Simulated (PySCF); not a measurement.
# ZnNH2Cl: results and run times by method

The system is ZnNH2Cl in a periodic box. A run at the G₀W₀@PBE0 level (5 atoms, 1×1×1 k mesh) needed 43 s in PySCF, on 2 threads of an Intel Xeon at 2.7 GHz, building on an earlier run.

Cell: 5 atoms, edges of 13.000, 13.000 and 12.000 Å, angles of 90°. Single points, run with PySCF 2.14.0. Settings: Gaussian basis 6-31g* (all-electron); a 1×1×1 k mesh; no spin polarisation; integrals read from an earlier run. Each run used 2 threads of an Intel Xeon at 2.7 GHz.
- RPA@PBE (11 frozen bands; time includes a second solve with a finite-size correction): 41 s; correlation energy −4.552 eV/atom
- G₀W₀@PBE0 (11 frozen bands): 43 s; gap 9.99 eV

No ratio is drawn from the two times, because of a start from an earlier run. The 9.99 eV of G₀W₀@PBE0 is a quasiparticle gap; its starting point has 6.38 eV.

The G₀W₀@PBE0 run was launched with `OMP_NUM_THREADS=2 python -u run.py > log`.

Times are wall-clock times, each measured once on a shared host, where other jobs can slow it. Gaps lie between the cell's highest filled and lowest empty level on the k mesh. The results hold for the settings shown, and need not be converged.
